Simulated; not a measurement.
# Si2 at 13 levels of theory: results, times and hardware

Si2 has 2 atoms, and is taken here with a charge of −1 and with spin multiplicity 4, which need not be its ground state. A run at the CCSDT(Q)/aug-cc-pVTZ level (100 basis functions) took 30 s, on one NVIDIA H100 GPU and 2 threads of an AMD EPYC 7R13 (Zen 3). Every run below took under a minute.

Neighbour distances: Si–Si 2.40 Å. The geometry need not be a minimum. Single points, computed with an electronic-structure code. Settings: unrestricted.

| Method | Basis | Energy (hartree) | Correlation energy (hartree) | Wall time | Hardware | Notes |
| --- | --- | --- | --- | --- | --- | --- |
| LDA | aug-cc-pVTZ (100 functions) | −576.58484 | – | 9.0 s | 1 × NVIDIA H100 + 2 threads, AMD EPYC 7R13 (Zen 3) |  |
| PBE | aug-cc-pVTZ (100 functions) | −578.60750 | – | 6.5 s | 1 × NVIDIA H100 + 2 threads, AMD EPYC 7R13 (Zen 3) |  |
| r²SCAN | aug-cc-pVTZ (100 functions) | −578.84352 | – | 6.5 s | 1 × NVIDIA H100 + 2 threads, AMD EPYC 7R13 (Zen 3) | also forces |
| HF | aug-cc-pVTZ (100 functions) | −577.79196 | – | 11 s | 1 thread, AMD EPYC 7R13 (Zen 3) |  |
| B3LYP | aug-cc-pVTZ (100 functions) | −578.93401 | – | 5.5 s | 1 × NVIDIA H100 + 2 threads, AMD EPYC 7R13 (Zen 3) |  |
| PBE0 | aug-cc-pVTZ (100 functions) | −578.65661 | – | 6.0 s | 1 × NVIDIA H100 + 2 threads, AMD EPYC 7R13 (Zen 3) | also forces |
| r²SCAN0 | aug-cc-pVTZ (100 functions) | −578.83601 | – | 7.5 s | 1 × NVIDIA H100 + 2 threads, AMD EPYC 7R13 (Zen 3) |  |
| B2PLYP | aug-cc-pVTZ (100 functions) | −578.65340 | – | 6.5 s | 1 × NVIDIA H100 + 2 threads, AMD EPYC 7R13 (Zen 3) | 10 frozen orbitals |
| MP2 | 6-31G (26 functions) | −577.75966 | −0.05635 | 0.81 s | 1 thread, Arm Neoverse V2 | 10 frozen orbitals; also forces |
| RPA@PBE | aug-cc-pVTZ (100 functions) | −578.12558 | −0.35339 | 7.0 s | 1 × NVIDIA H100 + 2 threads, AMD EPYC 7R13 (Zen 3) | 10 frozen orbitals |
| CCSD(T) | aug-cc-pVTZ (100 functions) | −578.00324 | −0.21126 | 21 s | 1 × NVIDIA H100 + 2 threads, AMD EPYC 7R13 (Zen 3) | 10 frozen orbitals; also forces |
| CCSDT(Q) | aug-cc-pVTZ (100 functions) | −578.00613 | −0.21416 | 30 s | 1 × NVIDIA H100 + 2 threads, AMD EPYC 7R13 (Zen 3) | 10 frozen orbitals |

No ratio to PBE/aug-cc-pVTZ is drawn for the higher levels, because of different hardware or settings or searches for a lower state. The highest filled level lies above zero in at least one run, where the extra charge is then held only by the finite basis. CCSDT(Q)/aug-cc-pVTZ lies 2.89 millihartree below CCSD(T)/aug-cc-pVTZ.

Another geometry was used too. Neighbour distances: Si–Si 2.59 Å. The geometry need not be a minimum. Single points, run with an electronic-structure code. Settings: aug-cc-pVTZ (100 functions). Each one ran with one NVIDIA H100 GPU and 2 threads of an AMD EPYC 7R13 (Zen 3).

| Method | Energy (hartree) | Wall time | Notes |
| --- | --- | --- | --- |
| PBE | −578.60519 | 14 s | unrestricted |
| SC-NEVPT2(5,5) | −577.95736 | 12 s | frozen core; restricted open-shell |

No cost ratio is given, since the runs differ in settings. The highest filled level lies above zero in at least one run, where the extra charge is then held only by the finite basis.

The CCSDT(Q)/aug-cc-pVTZ run was launched with `dft run in.yaml --threads 2 --pin off --events-out ev --progress --plain --max-ram 24576MiB --backend cuda --devices 0, --max-vram 18GiB`.

Times are wall-clock times, each measured once on a shared host, where other jobs can slow it. Other jobs may have used the GPU too. The program was a development build of December 2026, and later builds may differ in speed. Unless noted, its times include a search for a lower state from other starts. Results belong to these settings; their convergence is not shown here.
